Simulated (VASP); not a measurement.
# MgAu (Pm-3m) in VASP: elastic constants with PBEsol

Aim: the elastic constants of MgAu with PBEsol.

All numbers are computed with VASP 6.6.1; they aren't measurements. Logs are shortened: lines on timing, memory, paths and dates and some standing lists are left out, and cuts for length are marked.

### 1 The cell of the first run

The structure is cubic, space group Pm-3m (No. 221). Conventional cell: a = 3.099 Å, b = 3.099 Å, c = 3.099 Å, α = 90.00°, β = 90.00°, γ = 90.00°. Within 3.5 Å of Mg (site symmetry m-3m) lie 8 Au at 2.68 Å and 6 Mg at 3.10 Å. Within 3.5 Å of Au (site symmetry m-3m) lie 8 Mg at 2.68 Å and 6 Au at 3.10 Å.

### 2 Elastic constants, PBEsol

INCAR

```
ALGO     = Normal         # electronic algorithm
EDIFF    = 1E-8           # SCF threshold, eV
ENCUT    = 600            # plane-wave cutoff, eV
GGA      = PS             # functional
GGA_COMPAT= False        
IBRION   = 6              # ionic algorithm
ISIF     = 3              # what is computed and relaxed
ISMEAR   = -1             # smearing method
LASPH    = True           # aspherical terms in the spheres
LCHARG   = False          # write CHGCAR
LREAL    = False          # projectors in reciprocal space
LWAVE    = False          # write WAVECAR
NELM     = 120            # most SCF steps
NFREE    = 2            
NSW      = 1              # ionic steps
POTIM    = 0.015          # step
PREC     = Accurate       # precision mode
SIGMA    = 0.1            # smearing width, eV
```

KPOINTS

```
k-points
0
Gamma
  14 14 14
```

POSCAR

```
MgAu
1.0
    3.0991852492      0.0000000000      0.0000000000
    0.0000000000      3.0991852492      0.0000000000
    0.0000000000      0.0000000000      3.0991852492
Mg Au
1 1
Direct
    0.5000000000      0.5000000000      0.5000000000
    0.0000000000      0.0000000000      0.0000000000
```

Potentials or basis: VASP PAW PBE potentials, release 64 (Mg, Au).

On the command line:

```sh
$ cat potpaw_PBE.64/Mg/POTCAR potpaw_PBE.64/Au/POTCAR > POTCAR
$ mpirun -np 1 vasp_std > vasp.out
```

OUTCAR:

```text
EDIFF = 1E-8
   ENCUT = 600
   GGA = PS
   IBRION = 6
   ISIF = 3
   ISMEAR = -1
   LASPH = True
   LREAL = False
   NELM = 120
   NFREE = 2
   NSW = 1
   POTIM = 0.015
   PREC = Accurate

 ion  position               nearest neighbor table
   1  0.500  0.500  0.500-   2 2.68   2 2.68   2 2.68   2 2.68   2 2.68   2 2.68   2 2.68   2 2.68

   2  0.000  0.000  0.000-   1 2.68   1 2.68   1 2.68   1 2.68   1 2.68   1 2.68   1 2.68   1 2.68

  LATTYP: Found a simple cubic cell.
 ALAT       =     3.0991852492

  Lattice vectors:

 A1 = (   3.0991852492,   0.0000000000,   0.0000000000)
 A2 = (   0.0000000000,   3.0991852492,   0.0000000000)
 A3 = (   0.0000000000,   0.0000000000,   3.0991852492)

Analysis of symmetry for initial positions (statically):
=====================================================================
 Subroutine PRICEL returns:
 Original cell was already a primitive cell.

 Routine SETGRP: Setting up the symmetry group for a
 simple cubic supercell.

 Subroutine GETGRP returns: Found 48 space group operations
 (whereof 48 operations were pure point group operations)
 out of a pool of 48 trial point group operations.

The static configuration has the point symmetry O_h .

Analysis of symmetry for dynamics (positions and initial velocities):
=====================================================================
 Subroutine PRICEL returns:
 Original cell was already a primitive cell.

 Routine SETGRP: Setting up the symmetry group for a
 simple cubic supercell.

 Subroutine GETGRP returns: Found 48 space group operations
 (whereof 48 operations were pure point group operations)
 out of a pool of 48 trial point group operations.

The dynamic configuration has the point symmetry O_h .

 Subroutine INISYM returns: Found 48 space group operations
 (whereof 48 operations are pure point group operations),
 and found     1 'primitive' translations

----------------------------------------------------------------------------------------

                                     Primitive cell

  volume of cell :      29.7675

  direct lattice vectors                    reciprocal lattice vectors
     3.099185249  0.000000000  0.000000000     0.322665449  0.000000000  0.000000000
     0.000000000  3.099185249  0.000000000     0.000000000  0.322665449  0.000000000
     0.000000000  0.000000000  3.099185249     0.000000000  0.000000000  0.322665449

  length of vectors
     3.099185249  3.099185249  3.099185249     0.322665449  0.322665449  0.322665449

  position of ions in fractional coordinates (direct lattice)
     0.500000000  0.500000000  0.500000000
     0.000000000  0.000000000  0.000000000

  ion indices of the primitive-cell ions
   primitive index   ion index
                 1           1
                 2           2

----------------------------------------------------------------------------------------

 KPOINTS: k-points

Automatic generation of k-mesh.
 Grid dimensions read from file:
 generate k-points for:   14   14   14

 Generating k-lattice:

  Cartesian coordinates                     Fractional coordinates (reciprocal lattice)
     0.023047532  0.000000000  0.000000000     0.071428571  0.000000000  0.000000000
     0.000000000  0.023047532  0.000000000     0.000000000  0.071428571  0.000000000
     0.000000000  0.000000000  0.023047532     0.000000000  0.000000000  0.071428571

  Length of vectors
     0.023047532  0.023047532  0.023047532

  Shift w.r.t. Gamma in fractional coordinates (k-lattice)
     0.000000000  0.000000000  0.000000000

 Subroutine IBZKPT returns following result:
 ===========================================

 Found    120 irreducible k-points:

 Following reciprocal coordinates:
            Coordinates               Weight
  0.000000  0.000000  0.000000      1.000000
  0.071429  0.000000  0.000000      6.000000
  0.142857  0.000000  0.000000      6.000000
  0.214286  0.000000  0.000000      6.000000
[... 64 lines left out ...]
   GGA     = PS    functional components
   LHFCALC =     F    Hartree Fock is set to
   AEXX    =    0.0000 exact exchange contribution
   IVDW    =     0    specifies the selected vdW correction
   LEPSILON=     F    determine dielectric tensor
   LRPA    =     F    only Hartree local field effects (RPA)
 finite differences with symmetry
 non-spin polarized calculation
  energy-cutoff  :      600.00
  volume of cell :       29.77
 maximum number of plane-waves:      1021
 NGX is ok and might be reduce to    28
   NGX = 13   NGY = 13   NGZ = 13

--------------------------------------- Ionic step        1  -------------------------------------------

 number of electron      12.9999998 magnetization

 Free energy of the ion-electron system (eV)
  ---------------------------------------------------
  ext. energy  EPLUGINS =         0.00000000
  ---------------------------------------------------
  free energy    TOTEN  =        -6.61255239 eV

  energy without entropy =       -6.59592867  energy(sigma->0) =       -6.60424053

------------------------ aborting loop because EDIFF is reached ----------------------------------------

  FORCE on cell =-STRESS in cart. coord.  units (eV):
  Direction    XX          YY          ZZ          XY          YZ          ZX
  --------------------------------------------------------------------------------------
  -------------------------------------------------------------------------------------
  Total        3.6987142      3.6987142      3.6987142      0.0000000     -0.0000000      0.0000000
  in kB      199.0759270    199.0759270    199.0759270      0.0000000     -0.0000000      0.0000000
  external PRESSURE =     199.0759270 kB  Pullay stress =       0.0000000 kB
[... 89 lines left out ...]
  FREE ENERGIE OF THE ION-ELECTRON SYSTEM (eV)
  ---------------------------------------------------
  free  energy   TOTEN  =        -6.5524659873 eV

  energy  without entropy=       -6.5356938938  energy(sigma->0) =       -6.54407994

[... ionic steps 4 to 14 ...]

--------------------------------------- Ionic step       15  -------------------------------------------

 number of electron      12.9999998 magnetization

------------------------ aborting loop because EDIFF is reached ----------------------------------------
[... 67 lines left out ...]
--------------------------------------- Ionic step       17  -------------------------------------------

 number of electron      12.9999999 magnetization

 Free energy of the ion-electron system (eV)
  ---------------------------------------------------
  ext. energy  EPLUGINS =         0.00000000
  ---------------------------------------------------
  free energy    TOTEN  =        -6.61184863 eV

  energy without entropy =       -6.59522520  energy(sigma->0) =       -6.60353691

 E-fermi :   8.5436     XC(G=0): -11.8780

 val. band max:        8.4865954731   @ k =   0.0000   0.3571   0.3571
 cond. band min:       8.5551193367   @ k =   0.3571   0.2143   0.4286
 fundamental gap:      0.0685238635
 Fermi energy:         8.5435613328

 k-point     1 :       0.0000    0.0000    0.0000
  band No.  band energies     occupation
      1      -1.8046      2.00000
      2       1.7686      2.00000
      3       1.7689      2.00000
      4       4.1164      2.00000
      5       4.1167      2.00000
      6       4.1167      2.00000
      7      14.3920      0.00000
      8      14.3924      0.00000
      9      14.3924      0.00000
     10      18.1200      0.00000
[... 287 lines left out ...]
 k-point    24 :       0.3571    0.2143    0.0000
  band No.  band energies     occupation
      1       0.7462      2.00000
      2       2.1680      2.00000
      3       2.7193      2.00000
      4       3.4092      2.00000
      5       3.7324      2.00000
      6       3.8337      2.00000
      7       8.2877      1.85633
      8      12.7638      0.00000
      9      16.3666      0.00000
     10      18.1351      0.00000

 [... further k-points ...]

------------------------ aborting loop because EDIFF is reached ----------------------------------------

  FORCE on cell =-STRESS in cart. coord.  units (eV):
  Direction    XX          YY          ZZ          XY          YZ          ZX
  --------------------------------------------------------------------------------------
  -------------------------------------------------------------------------------------
  Total        3.6992444      3.7017775      3.7017775      0.0000000      0.0000000      0.0000000
  in kB      199.1044644    199.2408056    199.2408056      0.0000000      0.0000000      0.0000000
  external PRESSURE =     199.1953585 kB  Pullay stress =       0.0000000 kB
[... 17 lines left out ...]
  FREE ENERGIE OF THE ION-ELECTRON SYSTEM (eV)
  ---------------------------------------------------
  free  energy   TOTEN  =        -6.6118486288 eV

  energy  without entropy=       -6.5952251980  energy(sigma->0) =       -6.60353691

 INTERNAL STRAIN TENSORS FROM STRAINED CELLS
 ============================================

 INTERNAL STRAIN TENSOR FOR ION    1 for displacements in x,y,z  (eV/Angst):
          X           Y           Z          XY          YZ          ZX
  --------------------------------------------------------------------------------
  x     0.00000     0.00000     0.00000     0.00000     0.00000    -0.00000
  y     0.00000     0.00000     0.00000    -0.00000     0.00000     0.00000
  z     0.00000     0.00000     0.00000     0.00000     0.00000     0.00000

 INTERNAL STRAIN TENSORS FROM DISPLACED ATOMS
 ============================================

 INTERNAL STRAIN TENSOR FOR ION    1 for displacements in x,y,z  (eV/Angst):
          X           Y           Z          XY          YZ          ZX
  --------------------------------------------------------------------------------
  x     0.00000     0.00000     0.00000     0.00000     0.00000     0.00000
  y     0.00000     0.00000     0.00000     0.00000     0.00000     0.00000
  z     0.00000     0.00000     0.00000     0.00000     0.00000     0.00000

 INTERNAL STRAIN TENSOR FOR ION    2 for displacements in x,y,z  (eV/Angst):
          X           Y           Z          XY          YZ          ZX
  --------------------------------------------------------------------------------
  x     0.00000     0.00000     0.00000     0.00000     0.00000     0.00000
  y     0.00000     0.00000     0.00000     0.00000     0.00000     0.00000
  z     0.00000     0.00000     0.00000     0.00000     0.00000     0.00000

 Eigenvectors and eigenvalues of the dynamical matrix
 ----------------------------------------------------

   1 f  =    8.411440 THz    52.850635 2PiTHz  280.575432 cm-1    34.786904 meV
             X         Y         Z           dx          dy          dz
      1.549593  1.549593  1.549593    -0.939883   -0.082488   -0.000000
      0.000000  0.000000  0.000000     0.330117    0.028972    0.000000
[... 21 lines left out ...]
   6 f/i=    0.000354 THz     0.002227 2PiTHz    0.011824 cm-1     0.001466 meV
             X         Y         Z           dx          dy          dz
      1.549593  1.549593  1.549593    -0.001602   -0.029169    0.330095
      0.000000  0.000000  0.000000    -0.004560   -0.083048    0.939822

--------------------------------------------------------------------------------------------------------

 ELASTIC MODULI CONTR FROM IONIC RELAXATION (kBar)
 Direction    XX          YY          ZZ          XY          YZ          ZX
 --------------------------------------------------------------------------------
 XX           0.0000      0.0000      0.0000      0.0000      0.0000      0.0000
 YY           0.0000      0.0000      0.0000      0.0000      0.0000      0.0000
 ZZ           0.0000      0.0000      0.0000      0.0000      0.0000      0.0000
 XY           0.0000      0.0000      0.0000      0.0000      0.0000      0.0000
 YZ           0.0000      0.0000      0.0000      0.0000      0.0000      0.0000
 ZX           0.0000      0.0000      0.0000      0.0000      0.0000      0.0000
 --------------------------------------------------------------------------------

 TOTAL ELASTIC MODULI (kBar)
 Direction    XX          YY          ZZ          XY          YZ          ZX
 --------------------------------------------------------------------------------
 XX        1944.6979   1469.3376   1469.3376     -0.0000      0.0000     -0.0000
 YY        1469.3376   1944.6979   1469.3376      0.0000      0.0000      0.0000
 ZZ        1469.3376   1469.3376   1944.6979      0.0000      0.0000      0.0000
 XY          -0.0000      0.0000      0.0000    994.4940      0.0000      0.0000
 YZ           0.0000      0.0000      0.0000      0.0000    994.4940      0.0000
 ZX          -0.0000      0.0000      0.0000      0.0000      0.0000    994.4940
 --------------------------------------------------------------------------------
```

It took 41 min on 1 thread of Intel Xeon 8259CL, shared host; peak memory 0.68 GiB.

Results:

```yaml
Elastic_constants_C11_C12_C44: 214, 167, 99 GPa
Voigt_bulk_modulus: 183 GPa
Highest_phonon_frequency_at_Γ: 281 cm⁻¹
```

Phonon frequencies in cm⁻¹ (negative: imaginary):
```csv
q point,frequencies
"(0.000, 0.000, 0.000)",0 0 0 281 281 281
```

Elastic tensor in Voigt notation (GPa, in the Cartesian axes of the cell as first typed):
```
214 167 167   0   0   0
167 214 167   0   0   0
167 167 214   0   0   0
  0   0   0  99   0   0
  0   0   0   0  99   0
  0   0   0   0   0  99
```

Clamped-ion elastic tensor (GPa):
```
214 167 167   0   0   0
167 214 167   0   0   0
167 167 214   0   0   0
  0   0   0  99   0   0
  0   0   0   0  99   0
  0   0   0   0   0  99
```

Pressure term: the cell is under a pressure of 19.9 GPa, the mean of the first three numbers on the first "in kB" line of OUTCAR. With IBRION = 6, VASP's tables follow a convention in which the nine constants of the upper-left block (C11, C12, …, C33) lack the cell's pressure, while stability, moduli and sound speeds follow from the slopes of stress against strain, which include it. So 19.9 GPa was added to those nine, and the others, such as C44, are unchanged. That makes C11 214 GPa in place of 194, and the Voigt bulk modulus 183 GPa in place of 163. The table in the OUTCAR excerpt is as VASP printed it.

Caveat: the cell is under stress, which shifts elastic constants; the PAW data sets were made with another functional, which shifts forces and pressure a little; spin-orbit coupling is left out, which moves the levels of the heavy elements.
